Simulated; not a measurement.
# What PBE and r²SCAN cost for Ba2LaBiO6

The system is a crystal of composition Ba2LaBiO6. A relaxation of cell and atoms at the r²SCAN level (10 atoms, 6×6×6 k mesh) took 34 s, on 8 threads of an Intel Xeon 6975P-C (Granite Rapids). Every run below took under five minutes.

Starting cell: 10 atoms, space group C2/m, edges of 6.293, 6.293 and 6.344 Å, angles of 119.8°, 119.8° and 60.2°, 17.84 Å³ per atom. Relaxations of cell and atoms, computed with an electronic-structure code. Settings: a 6×6×6 k mesh; no spin polarisation.

| Method | Basis | Relaxed volume (Å³/atom) | Gap (eV) | Wall time | Hardware |
| --- | --- | --- | --- | --- | --- |
| PBE | PAW, 420 eV | 17.43 | 1.88 | 53 s | 8 threads, Arm Neoverse V1 |
| PBEsol | PAW, 420 eV | 16.74 | 2.06 | 66 s | 8 threads, Arm Neoverse V1 |
| r²SCAN | PAW, 500 eV | 17.05 | 2.63 | 34 s | 8 threads, Intel Xeon 6975P-C (Granite Rapids) |

No ratio to PBE is drawn for r²SCAN, since the runs differ in hardware and settings.

The r²SCAN run was launched with `dft run input.yaml --threads 8 --pin off --max-ram 16384MiB --backend cpu --events-out ev --progress --plain --runs-dir out`.

Times are wall-clock times, each measured once on a host shared with other jobs, which makes it rough. The times of the program are those of a development build of December 2026. Gaps are read on the k mesh, which can miss the band edges. The results hold for the settings shown, and need not be converged.
